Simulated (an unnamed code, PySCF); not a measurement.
# C4H5NOS: results and run times by method

C4H5NOS (SMILES CSc1cnoc1) has 12 atoms, and is taken here as neutral and with spin multiplicity 1.

Neighbour distances include: C–S 1.74 to 1.82 Å, N–O 1.35 Å, C–O 1.34 Å, C–N 1.30 Å. Single points, computed with the unnamed code. Each run used 2 threads of an Intel Xeon at 2.7 GHz.

| Method | Basis | Energy (hartree) | Wall time | Notes |
| --- | --- | --- | --- | --- |
| r²SCAN-D4 | def2-SVP (127 functions) | −683.01527 | 3.3 s | no search from other starts |
| HF | STO-3G (44 functions) | −673.25227 | 0.41 s |  |

No cost ratio is given, since the runs differ in settings.

Neighbour distances include: C–S 1.74 to 1.82 Å, N–O 1.35 Å, C–O 1.34 Å, C–N 1.30 Å. NMR calculation, computed with PySCF 2.14.0 (with in-house routines). Settings: pcSseg-1 (151 functions); density fitting; PBE0. Result: mean C shielding 73.4 ppm, mean H shielding 27.05 ppm, HOMO–LUMO gap 6.02 eV.

The r²SCAN-D4/def2-SVP run was launched with `dft run input.yaml --threads 2 --pin off --max-ram 4350MiB --events-out events.jsonl --progress --plain --runs-dir runs`.

Each time is the wall time of a single run on a host shared with other jobs, which makes it rough. The times of the unnamed code are those of a development build of December 2026. Unless noted, its times include a search for a lower state from other starts. Results belong to these settings; their convergence is not shown here.
